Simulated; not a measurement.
C4H6GeN2 at 3 levels of theory: results, times and hardware

C4H6GeN2 (SMILES [GeH3][c]1ccncn1) has 13 atoms, and is taken here as neutral and with spin multiplicity 1. A run at the CCSD(T)/def2-SVP level (146 basis functions) finished in 1.7 min, on 2 threads of an Intel Xeon at 2.5 GHz (Skylake/Cascade Lake). Every run below took under five minutes.

Neighbour distances include: Ge–C 1.96 Å, C–N 1.33 to 1.34 Å, C–C 1.39 to 1.40 Å, Ge–H 1.54 Å. Single points, run with an electronic-structure code. Each run used 2 threads of an Intel Xeon at 2.5 GHz (Skylake/Cascade Lake).

Method   Basis                       Energy (hartree)  Correlation energy (hartree)  Wall time  Notes
MP2      def2-TZVPP (318 functions)  −2340.58098       −1.27346                      46 s       15 frozen orbitals
CCSD(T)  def2-SVP (146 functions)    −2339.89023       −1.14206                      1.7 min    15 frozen orbitals

No cost ratio is given, since the runs differ in settings.

Another geometry was used too. Neighbour distances include: Ge–C 1.96 Å, C–N 1.32 to 1.33 Å, C–C 1.39 Å, Ge–H 1.48 to 1.50 Å. Single point, run with an electronic-structure code. Settings: def2-SVP (146 functions); no search from other starts. r²SCAN-D4 took 6.6 s on 2 threads of an Intel Xeon at 2.5 GHz (Skylake/Cascade Lake). Result: energy −2341.90305 hartree, HOMO–LUMO gap 3.71 eV.

The CCSD(T)/def2-SVP run was launched with:
    dft run input.yaml --threads 2 --pin off --max-ram 5220MiB --events-out events.jsonl --progress --plain --runs-dir runs

Times are wall-clock times, each measured once on a host shared with other jobs, which makes it rough. The program was a development build of December 2026, and later builds may differ in speed. Unless noted, its times include a search for a lower state from other starts. Results belong to these settings; their convergence is not shown here.
